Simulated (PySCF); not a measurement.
# What CAM-B3LYP and PBE0 cost for C7H10Ge

C7H10Ge (SMILES C=[C](C)[GeH]1[CH]=CC=[CH]1) has 18 atoms, and is taken here as neutral and with spin multiplicity 1. An NMR calculation at the PBE0/pcSseg-1 level (210 basis functions) needed 67 s in PySCF, on 1 thread of an Arm Neoverse V1. Every run below took under five minutes.

Neighbour distances: Ge–C 1.94 to 1.95 Å, C–C 1.34 to 1.50 Å, Ge–H 1.54 Å, C–H 1.09 to 1.10 Å. NMR calculations, run with PySCF 2.14.0 (with in-house routines). Settings: pcSseg-1 (210 functions); density fitting. Each one ran with 1 thread of an Arm Neoverse V1.

| Method | Mean C shielding (ppm) | Mean H shielding (ppm) | HOMO–LUMO gap (eV) | Wall time | Notes |
| --- | --- | --- | --- | --- | --- |
| CAM-B3LYP | 52.1 | 26.42 | 7.68 | 84 s |  |
| PBE0 | 56.3 | 26.28 | 5.28 | 67 s | also field gradients |

No cost ratio is given, since the runs differ in settings.

Times are wall-clock times, each measured once on a shared host, where other jobs can slow it. The results hold for the settings shown, and need not be converged.
